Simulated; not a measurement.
# Timings for K2LiTlF6: PBE, HSE06 and more

The system is a crystal of composition K2LiTlF6. A run at the HSE06 level (10 atoms, 4×4×4 k mesh) took 39 s, on 8 threads of an Arm Neoverse V2. Every run below took under a minute.

Cell: 10 atoms, space group Fm-3m, edges of 5.902 Å, angles of 60°, 14.53 Å³ per atom. Single points with forces, stress and bands on a path, run with an electronic-structure code. Settings: no spin polarisation. Each one ran with 8 threads of an Arm Neoverse V2.

| Method | Basis | k mesh | Gap (eV) | Pressure (GPa) | Largest force (eV/Å) | Wall time |
| --- | --- | --- | --- | --- | --- | --- |
| PBE | PAW, 420 eV | 6×6×6 | 3.71 | 3.7 | 0.214 | 2.2 s |
| r²SCAN | PAW, 500 eV | 6×6×6 | 4.27 | 0.0 | 0.000 | 2.5 s |
| HSE06 | PAW, 420 eV | 4×4×4 | 5.55 | 0.6 | 0.214 | 39 s |
| PBE0 | PAW, 420 eV | 4×4×4 | 6.32 | 0.6 | 0.215 | 38 s |

No ratio to PBE is drawn for r²SCAN, HSE06 or PBE0, since the runs differ in settings.

Starting cell: 10 atoms, space group Fm-3m, edges of 6.036 Å, angles of 60°, 15.55 Å³ per atom. Relaxation of cell and atoms, run with an electronic-structure code. Settings: plane waves to 500 eV with PAW; a 6×6×6 k mesh; no spin polarisation. r²SCAN took 8.3 s on 8 threads of an Arm Neoverse V2. Result: relaxed volume 14.53 Å³/atom, gap 4.27 eV.

The HSE06 run was launched with `dft run input.yaml --threads 8 --pin off --max-ram 11059MiB --backend cpu --events-out ev --progress --plain --runs-dir out`.

Each time is the wall time of a single run on a shared host, where other jobs can slow it. The program was a development build of December 2026, and later builds may differ in speed. Gaps are read on the k mesh, which can miss the band edges. The results hold for the settings shown, and need not be converged.
